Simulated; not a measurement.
# Timings for ZrNH: PBE, CCSDT(Q) and more

ZrNH has 3 atoms, and is taken here as neutral and with spin multiplicity 3, which need not be its ground state. A run at the CCSDT(Q)/def2-TZVPP level (101 basis functions) took 63 s, on one NVIDIA H100 GPU and 2 threads of an AMD EPYC 7R13 (Zen 3). Every run below took under five minutes.

Neighbour distances: Zr–N 1.79 Å, N–H 1.01 Å. Single points, run with an electronic-structure code. Settings: core potential.

| Method | Basis | Energy (hartree) | Correlation energy (hartree) | Wall time | Hardware | Notes |
| --- | --- | --- | --- | --- | --- | --- |
| PBE | def2-TZVPP (101 functions) | −102.30961 | – | 16 s | 1 × NVIDIA H100 + 2 threads, AMD EPYC 7R13 (Zen 3) | unrestricted |
| r²SCAN | def2-TZVPP (101 functions) | −102.35103 | – | 14 s | 1 × NVIDIA H100 + 2 threads, AMD EPYC 7R13 (Zen 3) | unrestricted |
| HF | def2-TZVPP (101 functions) | −101.53143 | – | 4.3 s | 1 thread, AMD EPYC 7R13 (Zen 3) | unrestricted |
| B3LYP | def2-TZVPP (101 functions) | −102.37353 | – | 3.3 s | 1 × NVIDIA H100 + 2 threads, AMD EPYC 7R13 (Zen 3) | unrestricted |
| PBE0 | def2-TZVPP (101 functions) | −102.27941 | – | 4.9 s | 1 × NVIDIA H100 + 2 threads, AMD EPYC 7R13 (Zen 3) | unrestricted |
| ωB97M-V | def2-TZVPP (101 functions) | −102.24181 | – | 11 s | 1 × NVIDIA H100 + 2 threads, AMD EPYC 7R13 (Zen 3) | unrestricted |
| B2PLYP | def2-TZVPP (101 functions) | −102.15876 | – | 8.0 s | 1 × NVIDIA H100 + 2 threads, AMD EPYC 7R13 (Zen 3) | 5 frozen orbitals; unrestricted |
| MP2 | def2-SVP (50 functions) | −101.69174 | −0.24778 | 2.0 s | 1 thread, Arm Neoverse V2 | 5 frozen orbitals; restricted open-shell |
| RPA@PBE | def2-TZVPP (101 functions) | −101.99044 | −0.49088 | 7.0 s | 1 × NVIDIA H100 + 2 threads, AMD EPYC 7R13 (Zen 3) | 5 frozen orbitals; unrestricted |
| CCSD(T) | def2-TZVPP (101 functions) | −101.84336 | −0.31192 | 27 s | 1 × NVIDIA H100 + 2 threads, AMD EPYC 7R13 (Zen 3) | 5 frozen orbitals; unrestricted |
| CCSD(T) | def2-QZVPP (168 functions) | −101.86472 | −0.32820 | 42 s | 1 × NVIDIA H100 + 2 threads, AMD EPYC 7R13 (Zen 3) | 5 frozen orbitals; unrestricted |
| CCSDT(Q) | def2-TZVPP (101 functions) | −101.84475 | −0.31331 | 63 s | 1 × NVIDIA H100 + 2 threads, AMD EPYC 7R13 (Zen 3) | 5 frozen orbitals; unrestricted |

No ratio to PBE/def2-TZVPP is drawn for the higher levels, because of different hardware or settings or searches for a lower state. CCSDT(Q)/def2-TZVPP lies 1.39 millihartree below CCSD(T)/def2-TZVPP.

The CCSDT(Q)/def2-TZVPP run was launched with `dft run in.yaml --threads 2 --pin off --events-out ev --progress --plain --max-ram 16896MiB --backend cuda --devices 0, --max-vram 18GiB`.

Each time is the wall time of a single run on a shared host, where other jobs can slow it. Other jobs may have used the GPU too. The program was a development build of December 2026, and later builds may differ in speed. Unless noted, its times include a search for a lower state from other starts. Results belong to these settings; their convergence is not shown here.
